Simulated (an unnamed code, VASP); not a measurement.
# PbSn2P4 at 2 levels of theory: results, times and hardware

The system is a crystal of composition PbSn2P4. A relaxation of cell and atoms at the r²SCAN+rVV10 level (7 atoms, 8×8×8 k mesh) finished in 6.6 min in the unnamed code, on 4 threads of an Arm Neoverse V1.

Starting cell: 7 atoms, space group Amm2, edges of 3.442, 12.495 and 12.495 Å, angles of 15.8°, 90° and 90°, 20.88 Å³ per atom. Relaxation of cell and atoms, computed with the unnamed code. Settings: plane waves to 500 eV with PAW; an 8×8×8 k mesh; no spin polarisation. r²SCAN+rVV10 took 6.6 min on 4 threads of an Arm Neoverse V1. Result: relaxed volume 21.38 Å³/atom, no gap.

The cell is the same as at the start above. Single point with forces and stress, run with VASP 6.6.1. Settings: plane waves to 500 eV with PAW (P, Pb_d, Sn_d); a 4×4×4 k mesh; no spin polarisation; PBEsol with 1 MPI rank on an AMD EPYC (Zen 5). Result: no gap, pressure 0.0 GPa, largest force 0.016 eV/Å.

The r²SCAN+rVV10 run was launched with `dft run input.yaml --threads 4 --pin off --max-ram 4608MiB --backend cpu --events-out ev --progress --plain --runs-dir out`.

Times are wall-clock times, each measured once on a host shared with other jobs, which makes it rough. The unnamed code was a development build of December 2026, and later builds may differ in speed. The 4×4×4 mesh is coarse, and a denser one would cost more. The results hold for the settings shown, and need not be converged.
